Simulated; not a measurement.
How long does HSE06 take for MoAl31N32?

The system is a supercell of composition MoAl31N32 with a charge of +1 per cell. A run at the HSE06 level (64 atoms, 1×1×1 shifted k mesh) finished in 14 s, on one NVIDIA GB200 GPU and 8 threads of an Arm Neoverse V2. Every run below took under a minute.

Cell: 64 atoms, edges of 8.755 Å, angles of 90°, 10.49 Å³ per atom. Single point with forces, populations and analysis of states, run with an electronic-structure code. Settings: plane waves to 420 eV with PAW; a 1×1×1 shifted k mesh; spin-polarised; symmetry off. HSE06 took 14 s on one NVIDIA GB200 GPU and 8 threads of an Arm Neoverse V2. Result: gap 2.62 eV, largest force 0.087 eV/Å, net moment 2.00 μB.

Starting cell: 64 atoms, edges of 8.755 Å, angles of 90°, 10.49 Å³ per atom. Its atoms' positions may differ from those above. Relaxation of the atoms, computed with an electronic-structure code. Further output: populations. Settings: plane waves to 420 eV with PAW; a 1×1×1 shifted k mesh; no spin polarisation; symmetry off. PBEsol took 26 s on 7 threads of an Arm Neoverse V2. Result: no gap.

The HSE06 run was launched with:
    dft run in.yaml --threads 8 --pin off --max-ram 118750MiB --runs-dir r --events-out ev --progress --plain --backend cuda --devices 0, --max-vram 170GiB

Each time is the wall time of a single run on a shared host, where other jobs can slow it. Other jobs may have used the GPU too. The times of the program are those of a development build of December 2026. With spin, its times can include a search for a lower state. Gaps lie between the cell's highest filled and lowest empty level on the k mesh. The 1×1×1 mesh is coarse, and a denser one would cost more. The results hold for the settings shown, and need not be converged.
